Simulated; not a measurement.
The cost of calculations on C4H7B

C4H7B (SMILES CC1=C(C)B1) has 12 atoms, and is taken here as neutral and with spin multiplicity 1. A run at the CCSD(T)/def2-TZVPP level (253 basis functions) needed 34 s, on 4 threads of an Intel Xeon 6975P-C (Granite Rapids). Every run below took under a minute.

Neighbour distances: C–C 1.35 to 1.48 Å, B–C 1.47 Å, C–H 1.09 Å, B–H 1.18 Å. Single points, run with an electronic-structure code. Each one ran with 4 threads of an Intel Xeon 6975P-C (Granite Rapids).

Method     Basis                       Energy (hartree)  Correlation energy (hartree)  HOMO–LUMO gap (eV)  Dipole (D)  Wall time  Notes
PBE-D4     def2-TZVPP (253 functions)  −181.24969        –                             5.56                1.68        1.7 s      also forces
r²SCAN-D4  def2-TZVPP (253 functions)  −181.38905        –                             6.14                1.65        2.7 s      also forces
B3LYP-D4   def2-TZVPP (253 functions)  −181.52977        –                             7.53                1.59        2.7 s      also forces
PBE0-D4    def2-TZVPP (253 functions)  −181.28041        –                             7.98                –           1.8 s
ωB97X-V    def2-TZVPP (253 functions)  −181.45418        –                             12.38               –           4.3 s
B2PLYP     def2-TZVPP (253 functions)  −181.32834        –                             –                   –           3.1 s      5 frozen orbitals
MP2        def2-QZVPP (495 functions)  −181.05738        −0.79494                      –                   –           14 s       5 frozen orbitals
CCSD(T)    def2-TZVPP (253 functions)  −181.07814        −0.82374                      –                   –           34 s       5 frozen orbitals

At the same numerical settings on the same kind of machine, r²SCAN-D4/def2-TZVPP took about 1.6 times as long as PBE-D4/def2-TZVPP, and B3LYP-D4/def2-TZVPP about 1.6 times. No ratio to PBE-D4/def2-TZVPP is drawn for the other higher levels, since the runs differ in settings.

The CCSD(T)/def2-TZVPP run was launched with:
    dft run in.yaml --threads 4 --pin off --events-out ev --progress --plain --max-ram 10444MiB

Each time is the wall time of a single run on a shared host, where other jobs can slow it. The times of the program are those of a development build of December 2026. Unless noted, its times include a search for a lower state from other starts. The results hold for the settings shown, and need not be converged.
